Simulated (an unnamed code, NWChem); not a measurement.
Timings for C4H8O: PBE, CCSD(T) and more

C4H8O (SMILES CC(C)C=O) has 13 atoms, and is taken here as neutral and with spin multiplicity 3, which need not be its ground state. A run at the CCSD(T)/cc-pVDZ level (110 basis functions) took 4.6 min in the unnamed code, on 1 thread of an Arm Neoverse V2. Every run below took under five minutes.

Neighbour distances: C–O 1.20 Å, C–C 1.50 to 1.53 Å, C–H 1.09 to 1.11 Å. Single points, computed with the unnamed code. Settings: cc-pVDZ (110 functions); unrestricted. Hardware for each run: 1 thread of an Arm Neoverse V2.

Method     Energy (hartree)  Correlation energy (hartree)  Wall time  Notes
PBE        −232.02757        –                             17 s
revPBE     −232.25922        –                             17 s
r²SCAN     −232.20055        –                             34 s
HF         −230.89226        –                             7.8 s
B3LYP      −232.33047        –                             20 s
CAM-B3LYP  −232.20424        –                             26 s
PBE0       −232.06014        –                             22 s
MP2        −231.58653        −0.69427                      8.7 s      5 frozen orbitals
CCSD(T)    −231.67795        −0.78569                      4.6 min    5 frozen orbitals

No ratio to PBE is drawn for the higher levels, because of different settings or searches for a lower state. MP2 gives 88 % of the correlation energy of CCSD(T).

The geometry is the same as above. Single points, run with NWChem 7.3.0. Settings: cc-pVDZ (110 functions); unrestricted.

Method  Energy (hartree)  Correlation energy (hartree)  Dipole (D)  Notes
SVWN5   −230.29231        –                             –
HF      −230.89226        –                             1.28
PBE0    −232.06014        –                             1.54
MP2     −231.58653        −0.69427                      –           5 frozen orbitals

No ratio to SVWN5 is drawn for PBE0 or MP2, since the runs differ in hardware or settings.

The CCSD(T) run was launched with:
    dft run molecule.yaml --threads 1 --pin off --max-ram 3480MiB --events-out events.jsonl --progress --plain --runs-dir runs

Times are wall-clock times, each measured once on a shared host, where other jobs can slow it. The times of the unnamed code are those of a development build of December 2026. Unless noted, its times include a search for a lower state from other starts. The results hold for the settings shown, and need not be converged.
